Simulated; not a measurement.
# Timings for SiAsNH6: BLYP, CCSD(T) and more

SiAsNH6 (SMILES [SiH3]N[AsH2]) has 9 atoms, and is taken here as neutral and with spin multiplicity 1. A run at the CCSD(T)/def2-TZVPP level (205 basis functions) finished in 1.9 min, on 2 threads of an Arm Neoverse V1. Every run below took under five minutes.

Neighbour distances include: As–N 1.85 Å, Si–N 1.72 Å, As–H 1.53 Å, Si–H 1.49 Å. Single points, run with an electronic-structure code. Each one ran with 2 threads of an Arm Neoverse V1.

| Method | Basis | Energy (hartree) | Correlation energy (hartree) | HOMO–LUMO gap (eV) | Dipole (D) | Wall time | Notes |
| --- | --- | --- | --- | --- | --- | --- | --- |
| BLYP-D4 | def2-TZVPP (205 functions) | −2583.79877 | – | 4.86 | – | 2.6 s |  |
| revPBE-D4 | def2-TZVPP (205 functions) | −2583.52785 | – | 4.93 | – | 2.7 s |  |
| B97M-V | def2-TZVPP (205 functions) | −2583.27283 | – | 5.47 | – | 12 s |  |
| r²SCAN-D4 | def2-TZVPP (205 functions) | −2583.69941 | – | 5.47 | 0.68 | 7.0 s | also forces |
| CAM-B3LYP-D4 | def2-TZVPP (205 functions) | −2583.87780 | – | 9.44 | – | 4.7 s |  |
| HSE06-D4 | def2-TZVPP (205 functions) | −2583.30065 | – | 6.29 | – | 4.6 s |  |
| PBE0-D4 | def2-TZVPP (205 functions) | −2583.30936 | – | 7.07 | – | 4.1 s |  |
| B2PLYP | def2-TZVPP (205 functions) | −2583.22704 | – | – | – | 7.0 s | 15 frozen orbitals |
| MP2 | def2-QZVPP (396 functions) | −2582.10497 | −0.92359 | – | – | 29 s | 15 frozen orbitals |
| RPA@PBE | def2-TZVPP (205 functions) | −2582.10889 | −1.03898 | – | – | 6.0 s | 15 frozen orbitals |
| CCSD(T) | def2-TZVPP (205 functions) | −2581.80026 | −0.67694 | – | – | 1.9 min | 15 frozen orbitals |

On like hardware and at like settings, B2PLYP/def2-TZVPP took about 2.7 times as long as BLYP-D4/def2-TZVPP, RPA@PBE/def2-TZVPP about 2.3 times and CCSD(T)/def2-TZVPP about 44 times. No ratio to BLYP-D4/def2-TZVPP is drawn for r²SCAN-D4/def2-TZVPP or MP2/def2-QZVPP, since the runs differ in settings.

The CCSD(T)/def2-TZVPP run was launched with `dft run in.yaml --threads 2 --pin off --events-out ev --progress --plain --max-ram 4352MiB`.

Each time is the wall time of a single run on a shared host, where other jobs can slow it. The program was a development build of December 2026, and later builds may differ in speed. Unless noted, its times include a search for a lower state from other starts. Results belong to these settings; their convergence is not shown here.
